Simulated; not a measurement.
How long does CCSD(T) take for C2H8B2Si?

C2H8B2Si has 13 atoms, and is taken here as neutral and with spin multiplicity 1. A run at the CCSD(T)/def2-TZVPP level (278 basis functions) finished in 3.1 min, on 4 threads of an Arm Neoverse V1. Every run below took under five minutes.

Neighbour distances include: Si–C 1.87 to 1.95 Å, B–Si 2.05 to 2.08 Å, B–C 1.52 Å, B–B 1.51 Å. Single points, computed with an electronic-structure code. Hardware for each run: 4 threads of an Arm Neoverse V1.

Method     Basis                       Energy (hartree)  Correlation energy (hartree)  HOMO–LUMO gap (eV)  Dipole (D)  Wall time  Notes
LDA        def2-TZVPP (278 functions)  −417.73278        –                             4.14                –           1.8 s
revPBE-D4  def2-TZVPP (278 functions)  −420.16486        –                             4.23                –           2.7 s
B97M-V     def2-TZVPP (278 functions)  −420.19303        –                             4.64                –           12 s
r²SCAN-D4  def2-TZVPP (278 functions)  −420.12423        –                             4.62                2.08        7.0 s      also forces
BHLYP-D4   def2-TZVPP (278 functions)  −420.15588        –                             7.85                –           3.9 s
HSE06-D4   def2-TZVPP (278 functions)  −419.93019        –                             5.31                –           4.1 s
PBE0-D4    def2-TZVPP (278 functions)  −419.94662        –                             6.07                –           3.8 s
B2PLYP     def2-TZVPP (278 functions)  −419.97020        –                             –                   –           7.0 s      9 frozen orbitals
MP2        def2-QZVPP (538 functions)  −419.43196        −0.73474                      –                   –           32 s       9 frozen orbitals
RPA@PBE    def2-TZVPP (278 functions)  −419.83903        −1.20588                      –                   –           7.0 s      9 frozen orbitals
CCSD(T)    def2-TZVPP (278 functions)  −419.45925        −0.77701                      –                   –           3.1 min    9 frozen orbitals

At the same numerical settings on the same kind of machine, B2PLYP/def2-TZVPP took about 4.0 times as long as LDA/def2-TZVPP, RPA@PBE/def2-TZVPP about 4.0 times and CCSD(T)/def2-TZVPP about 110 times. No ratio to LDA/def2-TZVPP is drawn for r²SCAN-D4/def2-TZVPP or MP2/def2-QZVPP, since the runs differ in settings.

The CCSD(T)/def2-TZVPP run was launched with:
    dft run in.yaml --threads 4 --pin off --events-out ev --progress --plain --max-ram 10444MiB

Each time is the wall time of a single run on a shared host, where other jobs can slow it. The times of the program are those of a development build of December 2026. Unless noted, its times include a search for a lower state from other starts. Results belong to these settings; their convergence is not shown here.
